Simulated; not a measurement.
# C2H4NNa at 6 levels of theory: results, times and hardware

C2H4NNa (SMILES CN=[CH][Na]) has 8 atoms, and is taken here as neutral and with spin multiplicity 1. A run at the CCSD(T)/def2-TZVPP level (181 basis functions) needed 42 s, on 2 threads of an Intel Xeon Platinum 8488C (Sapphire Rapids). Every run below took under a minute.

Neighbour distances: Na–C 2.35 Å, C–N 1.27 to 1.43 Å, C–H 1.09 to 1.11 Å. Single points, computed with an electronic-structure code. Settings: def2-TZVPP (181 functions). Each one ran with 2 threads of an Intel Xeon Platinum 8488C (Sapphire Rapids).

| Method | Energy (hartree) | Correlation energy (hartree) | HOMO–LUMO gap (eV) | Wall time | Notes |
| --- | --- | --- | --- | --- | --- |
| PBE-D4 | −295.37664 | – | – | 1.8 s |  |
| r²SCAN-D4 | −295.54360 | – | – | 3.1 s |  |
| B3LYP-D4 | −295.68446 | – | – | 2.2 s |  |
| PBE0-D4 | −295.39321 | – | 2.96 | 2.0 s |  |
| ωB97M-V | −295.57792 | – | – | 6.0 s |  |
| CCSD(T) | −295.12093 | −0.77525 | – | 42 s | 4 frozen orbitals |

On like hardware and at like settings, r²SCAN-D4 took about 1.7 times as long as PBE-D4, ωB97M-V about 3.3 times and CCSD(T) about 23 times.

The CCSD(T) run was launched with `dft run in.yaml --threads 2 --pin off --events-out ev --progress --plain --max-ram 4352MiB`.

Times are wall-clock times, each measured once on a shared host, where other jobs can slow it. The program was a development build of December 2026, and later builds may differ in speed. Unless noted, its times include a search for a lower state from other starts. The results hold for the settings shown, and need not be converged.
